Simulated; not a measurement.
# GePHF at 11 levels of theory: results, times and hardware

GePHF has 4 atoms, and is taken here as neutral and with spin multiplicity 2. A run at the CCSDT(Q)/cc-pVDZ level (64 basis functions) finished in 29 s, on one NVIDIA H100 GPU and 2 threads of an AMD EPYC 7R13 (Zen 3). Every run below took under a minute.

Neighbour distances: Ge–P 2.42 Å, Ge–F 1.76 Å, P–H 1.43 Å. Single points, computed with an electronic-structure code. Settings: cc-pVDZ (64 functions); unrestricted.

| Method | Energy (hartree) | Correlation energy (hartree) | Wall time | Hardware | Notes |
| --- | --- | --- | --- | --- | --- |
| LDA | −2513.68753 | – | 1.4 s | 1 thread, AMD EPYC 7R13 (Zen 3) |  |
| PBE | −2518.19252 | – | 2.9 s | 1 thread, AMD EPYC 7R13 (Zen 3) |  |
| r²SCAN | −2518.67708 | – | 7.0 s | 1 thread, AMD EPYC 7R13 (Zen 3) |  |
| HF | −2516.09704 | – | 7.0 s | 1 thread, AMD EPYC 7R13 (Zen 3) |  |
| B3LYP | −2518.82178 | – | 3.6 s | 1 thread, AMD EPYC 7R13 (Zen 3) |  |
| PBE0 | −2518.26985 | – | 4.2 s | 1 thread, AMD EPYC 7R13 (Zen 3) |  |
| ωB97M-V | −2518.59465 | – | 14 s | 1 thread, AMD EPYC 7R13 (Zen 3) |  |
| B2PLYP | −2518.13565 | – | 4.8 s | 1 thread, AMD EPYC 7R13 (Zen 3) | 20 frozen orbitals |
| RPA@PBE | −2516.65187 | −0.60213 | 4.6 s | 1 thread, AMD EPYC 7R13 (Zen 3) | 20 frozen orbitals |
| CCSD(T) | −2516.49798 | −0.40116 | 33 s | 1 thread, AMD EPYC 7R13 (Zen 3) | 20 frozen orbitals |
| CCSDT(Q) | −2516.50043 | −0.40361 | 29 s | 1 × NVIDIA H100 + 2 threads, AMD EPYC 7R13 (Zen 3) | 20 frozen orbitals |

No ratio to PBE is drawn for the higher levels, because of different hardware or searches for a lower state. CCSDT(Q) lies 2.45 millihartree below CCSD(T).

The CCSDT(Q) run was launched with `dft run in.yaml --threads 2 --pin off --events-out ev --progress --plain --max-ram 15360MiB --backend cuda --devices 0, --max-vram 18GiB`.

Times are wall-clock times, each measured once on a host shared with other jobs, which makes it rough. Other jobs may have used the GPU too. The program was a development build of December 2026, and later builds may differ in speed. Unless noted, its times include a search for a lower state from other starts. The results hold for the settings shown, and need not be converged.
